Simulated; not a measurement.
# How long does CCSD(T) take for CH6AlO?

CH6AlO has 9 atoms, and is taken here with a charge of +1 and with spin multiplicity 1. A run at the CCSD(T)/def2-TZVPP level (188 basis functions) took 39 s, on 2 threads of an Arm Neoverse V1. Every run below took under a minute.

Neighbour distances include: Al–O 1.85 Å, C–O 1.47 Å, Al–H 1.56 Å, O–H 0.97 Å. Single points, run with an electronic-structure code. Settings: def2-TZVPP (188 functions). Each one ran with 2 threads of an Arm Neoverse V1.

| Method | Energy (hartree) | Correlation energy (hartree) | HOMO–LUMO gap (eV) | Wall time | Notes |
| --- | --- | --- | --- | --- | --- |
| PBE-D4 | −358.88644 | – | – | 2.0 s |  |
| r²SCAN-D4 | −359.07481 | – | – | 4.6 s |  |
| B3LYP-D4 | −359.20714 | – | – | 3.6 s |  |
| PBE0-D4 | −358.92136 | – | 7.85 | 4.1 s |  |
| ωB97M-V | −359.09503 | – | – | 9.5 s |  |
| CCSD(T) | −358.51694 | −0.54028 | – | 39 s | 7 frozen orbitals |

At the same numerical settings on the same kind of machine, r²SCAN-D4 took about 2.3 times as long as PBE-D4, ωB97M-V about 4.8 times and CCSD(T) about 20 times.

The CCSD(T) run was launched with `dft run in.yaml --threads 2 --pin off --events-out ev --progress --plain --max-ram 4352MiB`.

Times are wall-clock times, each measured once on a shared host, where other jobs can slow it. The program was a development build of December 2026, and later builds may differ in speed. Unless noted, its times include a search for a lower state from other starts. Results belong to these settings; their convergence is not shown here.
